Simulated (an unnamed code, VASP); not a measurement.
# TiZn14Se16 at 3 levels of theory: results, times and hardware

The system is a supercell of composition TiZn14Se16. A run at the r²SCANh level (31 atoms, 1×1×1 k mesh) took 29 min in VASP, with 1 MPI rank on an Intel Xeon.

Cell: 31 atoms, edges of 9.812 Å, angles of 109.5°, 23.46 Å³ per atom. Single points with forces and stress, run with VASP 6.6.1. Settings: a 1×1×1 k mesh; no spin polarisation. Each run used 1 MPI rank on an Intel Xeon.
- PBE (plane waves to 400 eV with PAW (Se, Ti_sv, Zn); also fields on a grid): 2.6 min; gap 1.14 eV, pressure 1.7 GPa, largest force 0.038 eV/Å
- r²SCANh (plane waves to 440 eV with PAW (Se, Ti_sv, Zn); PRECFOCK = Fast): 29 min; gap 2.02 eV, pressure −0.7 GPa, largest force 0.269 eV/Å

No ratio is drawn from the two times, since the runs differ in settings. The time of r²SCANh includes a first step with PBE, which took 4.3 min.

Cell: 31 atoms, edges of 9.812 Å, angles of 109.5°, 23.46 Å³ per atom. Its atoms' positions may differ from those above. Single points with forces, run with the unnamed code. Settings: no spin polarisation. Each run used 8 threads of an Intel Xeon Platinum 8375C (Ice Lake).
- PBE (plane waves to 420 eV with PAW (an earlier set); 2×2×2 shifted mesh): gap 1.06 eV, largest force 0.050 eV/Å
- r²SCAN (plane waves to 500 eV with PAW (an earlier set); 1×1×1 shifted mesh): gap 1.25 eV, largest force 0.241 eV/Å

Each step of the r²SCANh run was launched with `mpirun -np 1 vasp_gam > vasp.out`.

Times are wall-clock times, each measured once on a host shared with other jobs, which makes it rough. Gaps lie between the cell's highest filled and lowest empty level on the k mesh. The 1×1×1 mesh is coarse, and a denser one would cost more. The results hold for the settings shown, and need not be converged.
